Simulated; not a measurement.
# The cost of calculations on B2SiH2OF

B2SiH2OF (SMILES FBOB[Si]) has 7 atoms, and is taken here as neutral and with spin multiplicity 2. A run at the r²SCAN-D4/def2-SVP level (84 basis functions) finished in 14 s, on 1 thread of an Arm Neoverse N1.

Neighbour distances: B–Si 1.94 Å, B–F 1.36 Å, B–O 1.29 to 1.35 Å, B–H 1.18 to 1.19 Å. Single points, run with an electronic-structure code. Settings: unrestricted. Each run used 1 thread of an Arm Neoverse N1.

| Method | Basis | Energy (hartree) | Wall time | Notes |
| --- | --- | --- | --- | --- |
| r²SCAN-D4 | def2-SVP (84 functions) | −515.08771 | 14 s | no search from other starts |
| HF | STO-3G (31 functions) | −507.44837 | 1.1 s |  |

No cost ratio is given, since the runs differ in settings.

The r²SCAN-D4/def2-SVP run was launched with `dft run input.yaml --threads 1 --pin off --max-ram 2610MiB --events-out events.jsonl --progress --plain --runs-dir runs`.

Each time is the wall time of a single run on a shared host, where other jobs can slow it. The program was a development build of December 2026, and later builds may differ in speed. Unless noted, its times include a search for a lower state from other starts. The results hold for the settings shown, and need not be converged.
